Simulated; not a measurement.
# Timings for ScZr7O16: PBE, HSE06 and more

The system is a supercell of composition ScZr7O16 with a charge of +1 per cell. A run at the HSE06 level (24 atoms, 1×1×1 shifted k mesh) needed 50 s, on 8 threads of an Arm Neoverse V1, building on an earlier run. Every run below took under a minute.

Cell: 24 atoms, edges of 7.358 Å, angles of 121°, 121° and 88.2°, 11.55 Å³ per atom. Single points with forces, computed with an electronic-structure code. Settings: a 1×1×1 shifted k mesh; spin-polarised; total moment held. Each run used 8 threads of an Arm Neoverse V1.

| Method | Basis | Gap (eV) | Largest force (eV/Å) | Net moment (μB) | Wall time | Notes |
| --- | --- | --- | --- | --- | --- | --- |
| PBE | PAW (an earlier set), 550 eV | 0.18 | 0.006 | 2.00 | 7.0 s |  |
| r²SCAN | PAW (an earlier set), 500 eV | 0.27 | 0.287 | 2.00 | 10 s |  |
| HSE06 | PAW (an earlier set), 420 eV | 1.02 | 1.076 | 2.00 | 50 s | started from an earlier run; also populations, field gradients and analysis of states |

No ratio to PBE is drawn for r²SCAN or HSE06, since the runs differ in settings. At one k point in this cell, the results of HSE06 may be off.

The HSE06 run was launched with `dft run input.yaml --threads 8 --pin off --max-ram 18841MiB --backend cpu --events-out ev --progress --plain --runs-dir out`.

Times are wall-clock times, each measured once on a host shared with other jobs, which makes it rough. The times of the program are those of a development build of December 2026. With spin, its times can include a search for a lower state. Gaps lie between the cell's highest filled and lowest empty level on the k mesh. The 1×1×1 mesh is coarse, and a denser one would cost more. The results hold for the settings shown, and need not be converged.
